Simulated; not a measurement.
NbHOCl4 at 2 levels of theory: results, times and hardware

NbHOCl4 has 7 atoms, and is taken here with a charge of +1 and with spin multiplicity 2. A run at the PBE0/def2-SVPD level (173 basis functions) took 24 s, on 2 threads of an Intel Xeon 6975P-C (Granite Rapids). Every run below took under ten minutes.

Neighbour distances: Nb–Cl 2.28 to 2.34 Å, Nb–O 1.85 Å, O–H 0.97 Å. Single point, run with an electronic-structure code. Settings: def2-SVPD (173 functions); unrestricted; core potential. PBE0 took 24 s on 2 threads of an Intel Xeon 6975P-C (Granite Rapids). Result: energy −1972.17686 hartree.

Another geometry was used too. Neighbour distances: Nb–Cl 2.28 to 2.33 Å, Nb–O 1.85 Å, O–H 0.96 Å. Single point, run with an electronic-structure code. Settings: ANO-RCC-VTZP (248 functions); unrestricted. ωB97X-V took 5.4 min on 4 threads of an Arm Neoverse V1. Result: energy −5741.25292 hartree.

The PBE0/def2-SVPD run was launched with:
    dft run input.yaml --threads 2 --pin off --max-ram 5220MiB --events-out events.jsonl --progress --plain --runs-dir runs

Times are wall-clock times, each measured once on a host shared with other jobs, which makes it rough. The times of the program are those of a development build of December 2026. Unless noted, its times include a search for a lower state from other starts. Results belong to these settings; their convergence is not shown here.
